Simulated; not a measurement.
# Ti3Al5: results and run times by method

The system is a crystal of composition Ti3Al5. A relaxation of cell and atoms at the r²SCAN level (8 atoms, 10×10×4 k mesh) took 2.3 min, on 2 threads of an Intel Xeon at 2.5 GHz (Skylake/Cascade Lake). Every run below took under five minutes.

Starting cell: 8 atoms, space group P4/mmm, edges of 3.895, 3.895 and 8.326 Å, angles of 90°, 15.79 Å³ per atom. Relaxations of cell and atoms, run with an electronic-structure code. Settings: no spin polarisation.

| Method | Basis | k mesh | Relaxed volume (Å³/atom) | Gap (eV) | Wall time | Hardware |
| --- | --- | --- | --- | --- | --- | --- |
| PBE | PAW, 420 eV | 10×10×4 | 16.06 | none | 71 s | 2 threads, Intel Xeon at 2.5 GHz (Skylake/Cascade Lake) |
| PBEsol | PAW, 420 eV | 10×10×4 | 15.64 | none | 67 s | 2 threads, Intel Xeon at 2.5 GHz (Skylake/Cascade Lake) |
| r²SCAN | PAW, 500 eV | 10×10×4 | 15.81 | none | 2.3 min | 2 threads, Intel Xeon at 2.5 GHz (Skylake/Cascade Lake) |
| r²SCAN | PAW, 500 eV | 10×10×6 | 15.81 | none | 93 s | 1 thread, Intel Xeon 6975P-C (Granite Rapids) |

No ratio to PBE is drawn for r²SCAN (10×10×4 mesh) or r²SCAN (10×10×6 mesh), since the runs differ in hardware or settings.

The r²SCAN (10×10×4 mesh) run was launched with `dft run input.yaml --threads 2 --pin off --max-ram 5120MiB --backend cpu --events-out ev --progress --plain --runs-dir out`.

Each time is the wall time of a single run on a shared host, where other jobs can slow it. The times of the program are those of a development build of December 2026. Results belong to these settings; their convergence is not shown here.
